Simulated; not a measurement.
C2H7NSn at 8 levels of theory: results, times and hardware

C2H7NSn (SMILES NC=[CH][SnH3]) has 11 atoms, and is taken here as neutral and with spin multiplicity 1. A run at the CCSD(T)/def2-TZVPP level (241 basis functions) took 2.8 min, on 4 threads of an Arm Neoverse V2. Every run below took under five minutes.

Neighbour distances include: Sn–C 2.10 Å, C–N 1.37 Å, C–C 1.34 Å, Sn–H 1.71 Å. Single points, run with an electronic-structure code. Settings: core potential. Each one ran with 4 threads of an Arm Neoverse V2.

Method     Basis                       Energy (hartree)  Correlation energy (hartree)  HOMO–LUMO gap (eV)  Dipole (D)  Wall time  Notes
PBE-D4     def2-TZVPP (241 functions)  −349.30361        –                             4.65                2.84        2.3 s      also forces
r²SCAN-D4  def2-TZVPP (241 functions)  −349.48070        –                             5.09                2.85        4.1 s      also forces
PBE0-D4    def2-TZVPP (241 functions)  −349.32809        –                             6.68                –           2.5 s
ωB97M-V    def2-TZVPP (241 functions)  −349.35971        –                             10.17               2.66        10 s       also forces
ωB97X-V    def2-TZVPP (241 functions)  −349.42084        –                             10.68               –           7.0 s
B2PLYP     def2-TZVPP (241 functions)  −349.14874        –                             –                   –           5.0 s      7 frozen orbitals
MP2        def2-QZVPP (463 functions)  −348.74785        −1.12499                      –                   –           19 s       7 frozen orbitals
CCSD(T)    def2-TZVPP (241 functions)  −348.55600        −0.94133                      –                   –           2.8 min    7 frozen orbitals

On like hardware and at like settings, r²SCAN-D4/def2-TZVPP took about 1.8 times as long as PBE-D4/def2-TZVPP, and ωB97M-V/def2-TZVPP about 4.4 times. No ratio to PBE-D4/def2-TZVPP is drawn for the other higher levels, since the runs differ in settings.

The CCSD(T)/def2-TZVPP run was launched with:
    dft run in.yaml --threads 4 --pin off --events-out ev --progress --plain --max-ram 10444MiB

Each time is the wall time of a single run on a shared host, where other jobs can slow it. The program was a development build of December 2026, and later builds may differ in speed. Unless noted, its times include a search for a lower state from other starts. The results hold for the settings shown, and need not be converged.
